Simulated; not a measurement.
The cost of calculations on CHFGaN

CHFGaN has 5 atoms, and is taken here with a charge of −1 and with spin multiplicity 2. A run at the MP2/def2-TZVP level (147 basis functions) finished in 9.6 s, on 1 thread of an Arm Neoverse V1.

Neighbour distances: Ga–F 1.81 Å, Ga–C 2.04 Å, C–N 1.17 Å, Ga–H 1.61 Å. Single points, computed with an electronic-structure code. Settings: def2-TZVP (147 functions); unrestricted. Hardware for each run: 1 thread of an Arm Neoverse V1.

Method  Energy (hartree)  Correlation energy (hartree)  Wall time  Notes
PBE     −2117.81184       –                             5.7 s
r²SCAN  −2118.20925       –                             16 s
HF      −2115.74442       –                             14 s
B3LYP   −2118.36536       –                             8.4 s
MP2     −2116.55169       −0.80724                      9.6 s      12 frozen orbitals

No ratio to PBE is drawn for r²SCAN, B3LYP or MP2, because of searches for a lower state.

The MP2 run was launched with:
    dft run molecule.yaml --threads 1 --pin off --max-ram 3480MiB --events-out events.jsonl --progress --plain --runs-dir runs

Each time is the wall time of a single run on a shared host, where other jobs can slow it. The times of the program are those of a development build of December 2026. Unless noted, its times include a search for a lower state from other starts. Results belong to these settings; their convergence is not shown here.
